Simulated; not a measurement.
# Timings for AlSnH7O: PBE and PBE0

AlSnH7O has 10 atoms, and is taken here as neutral and with spin multiplicity 1. A geometry optimisation at the PBE0/def2-SVP level (93 basis functions) finished in 61 s, on 2 threads of an Arm Neoverse V1.

Neighbour distances at the start: Al–O 1.71 Å, Sn–H 1.71 to 1.74 Å, Al–H 1.58 to 1.59 Å, O–H 0.98 Å. No bond of normal length joins SnH4 and AlH3O, which come within 1.87 Å. Geometry optimisation, run with an electronic-structure code. Settings: def2-SVP (93 functions); core potential. PBE0 took 61 s on 2 threads of an Arm Neoverse V1. Result: energy −535.81434 hartree, dipole 2.28 D.

Neighbour distances at the start: Al–O 1.73 Å, Sn–H 1.72 to 1.74 Å, Al–H 1.59 to 1.60 Å, O–H 0.99 Å. No bond of normal length joins SnH4 and AlH3O, which come within 1.86 Å. Geometry optimisation, computed with an electronic-structure code. Settings: def2-SVP (93 functions); core potential. PBE took 31 s on 2 threads of an Arm Neoverse V2. Result: energy −535.76890 hartree, dipole 2.31 D.

The PBE0 run was launched with `dft run input.yaml --threads 2 --pin off --max-ram 3072MiB --backend cpu --events-out ev --progress --plain --runs-dir out`.

Each time is the wall time of a single run on a host shared with other jobs, which makes it rough. The times of the program are those of a development build of December 2026. Unless noted, its times include a search for a lower state from other starts. Results belong to these settings; their convergence is not shown here.
